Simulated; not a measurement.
# What PBE and CCSD(T) cost for CH5KN

CH5KN has 8 atoms, and is taken here with a charge of +1 and with spin multiplicity 1. A run at the CCSD(T)/def2-TZVPPD level (195 basis functions) took 21 s, on 2 threads of an AMD EPYC 9R45 (Zen 5). Every run below took under a minute.

Neighbour distances include: K–N 2.51 Å, K–C 3.33 Å, C–N 1.47 Å, N–H 1.02 Å. Single points, run with an electronic-structure code. Settings: def2-TZVPPD (195 functions). Hardware for each run: 2 threads of an AMD EPYC 9R45 (Zen 5).
- PBE-D4: 1.2 s; energy −695.32737 hartree
- r²SCAN-D4: 2.1 s; energy −695.57928 hartree
- B3LYP-D4: 1.8 s; energy −695.69772 hartree
- PBE0-D4: 1.5 s; energy −695.39012 hartree, HOMO–LUMO gap 7.47 eV
- ωB97M-V: 4.7 s; energy −695.59465 hartree
- CCSD(T) (7 frozen orbitals): 21 s; energy −694.90071 hartree, correlation energy −0.61350 hartree

With matching settings and hardware, r²SCAN-D4 took about 1.8 times as long as PBE-D4, ωB97M-V about 3.9 times and CCSD(T) about 17 times.

The CCSD(T) run was launched with `dft run in.yaml --threads 2 --pin off --events-out ev --progress --plain --max-ram 5222MiB`.

Times are wall-clock times, each measured once on a host shared with other jobs, which makes it rough. The times of the program are those of a development build of December 2026. Unless noted, its times include a search for a lower state from other starts. The results hold for the settings shown, and need not be converged.
